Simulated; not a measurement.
# What HF and r²SCAN cost for C4H3BrN2S

C4H3BrN2S (SMILES C=Cc1nc(Br)ns1) has 11 atoms, and is taken here as neutral and with spin multiplicity 1. A run at the r²SCAN-D4/def2-SVP level (149 basis functions) finished in 2.3 s, on 4 threads of an Arm Neoverse V1. Every run below took under ten seconds.

Neighbour distances include: C–Br 1.86 Å, N–S 1.63 Å, C–S 1.76 Å, C–N 1.30 to 1.34 Å. Single points, computed with an electronic-structure code. Each run used 4 threads of an Arm Neoverse V1.

| Method | Basis | Energy (hartree) | Wall time | Notes |
| --- | --- | --- | --- | --- |
| r²SCAN-D4 | def2-SVP (149 functions) | −3235.23771 | 2.3 s | no search from other starts |
| HF | STO-3G (60 functions) | −3196.63210 | 0.32 s |  |

No ratio is drawn from the two times, since the runs differ in settings.

The r²SCAN-D4/def2-SVP run was launched with `dft run input.yaml --threads 4 --pin off --max-ram 7830MiB --events-out events.jsonl --progress --plain --runs-dir runs`.

Each time is the wall time of a single run on a host shared with other jobs, which makes it rough. The program was a development build of December 2026, and later builds may differ in speed. Unless noted, its times include a search for a lower state from other starts. The results hold for the settings shown, and need not be converged.
